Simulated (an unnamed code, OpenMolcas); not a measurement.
Timings for C2H6BFN: PBE, CCSD(T) and more

C2H6BFN (SMILES [CH2]N(C)BF) has 11 atoms, and is taken here as neutral and with spin multiplicity 4, which need not be its ground state. A run at the CCSD(T)/def2-SVP level (100 basis functions) took 3.5 min in the unnamed code, on 1 thread of an Arm Neoverse V1.

Neighbour distances include: B–F 1.34 Å, C–N 1.38 to 1.45 Å, B–N 1.41 Å, C–H 1.08 to 1.09 Å. Single points, computed with the unnamed code. Settings: def2-SVP (100 functions); unrestricted. Each one ran with 1 thread of an Arm Neoverse V1.

Method   Energy (hartree)  Correlation energy (hartree)  Wall time  Notes
BLYP     −258.75127        –                             31 s
PBE      −258.52884        –                             31 s
r²SCAN   −258.70401        –                             62 s
HF       −257.40826        –                             6.3 s
B3LYP    −258.84258        –                             35 s
BHLYP    −258.70649        –                             21 s
PBE0     −258.54759        –                             48 s
MP2      −258.05839        −0.65013                      9.0 s      5 frozen orbitals
CCSD(T)  −258.13556        −0.72730                      3.5 min    5 frozen orbitals

No ratio to PBE is drawn for the higher levels, because of different settings or searches for a lower state. MP2 gives 89 % of the correlation energy of CCSD(T).

The geometry is the same as above. Single points, run with OpenMolcas 26.06. Settings: def2-SVP (100 functions); unrestricted. Hardware for each run: 1 thread of an Intel Xeon Platinum 8259CL (Cascade Lake).

Method  Energy (hartree)  Dipole (D)
BLYP    −258.75127        4.00
r²SCAN  −258.70401        5.29
HF      −257.40826        7.15
PBE0    −258.54751        6.60

The CCSD(T) run was launched with:
    dft run job.yaml --threads 1 --pin off --max-ram 3480MiB --events-out events.jsonl --progress --plain --runs-dir runs

Times are wall-clock times, each measured once on a host shared with other jobs, which makes it rough. The unnamed code was a development build of December 2026, and later builds may differ in speed. Unless noted, its times include a search for a lower state from other starts. The results hold for the settings shown, and need not be converged.
